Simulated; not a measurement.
# C2H2FMg at 2 levels of theory: results, times and hardware

C2H2FMg (SMILES C#[C][MgH-][F]) has 6 atoms, and is taken here with a charge of −1 and with spin multiplicity 3, which need not be its ground state. A run at the PBE0/def2-TZVPD level (167 basis functions) needed 3.6 min, on 1 thread of an AMD EPYC (Zen 3). Every run below took under five minutes.

Neighbour distances include: Mg–F 1.84 Å, Mg–C 2.14 Å, C–C 1.23 Å, Mg–H 1.77 Å. Single point, run with an electronic-structure code. Settings: def2-TZVPD (167 functions); unrestricted. PBE0 took 3.6 min on 1 thread of an AMD EPYC (Zen 3). Result: energy −376.97890 hartree.

Another geometry was used too. Neighbour distances include: Mg–F 1.79 Å, Mg–C 2.11 Å, C–C 1.21 Å, Mg–H 1.66 Å. Single point, run with an electronic-structure code. Settings: def2-SVPD (100 functions); unrestricted; no search from other starts. r²SCAN-D4 took 14 s on 1 thread of an AMD EPYC (Zen 3). Result: energy −376.88997 hartree.

The PBE0/def2-TZVPD run was launched with `dft run input.yaml --threads 1 --pin off --max-ram 2610MiB --events-out events.jsonl --progress --plain --runs-dir runs`.

Each time is the wall time of a single run on a host shared with other jobs, which makes it rough. The program was a development build of December 2026, and later builds may differ in speed. Unless noted, its times include a search for a lower state from other starts. Results belong to these settings; their convergence is not shown here.
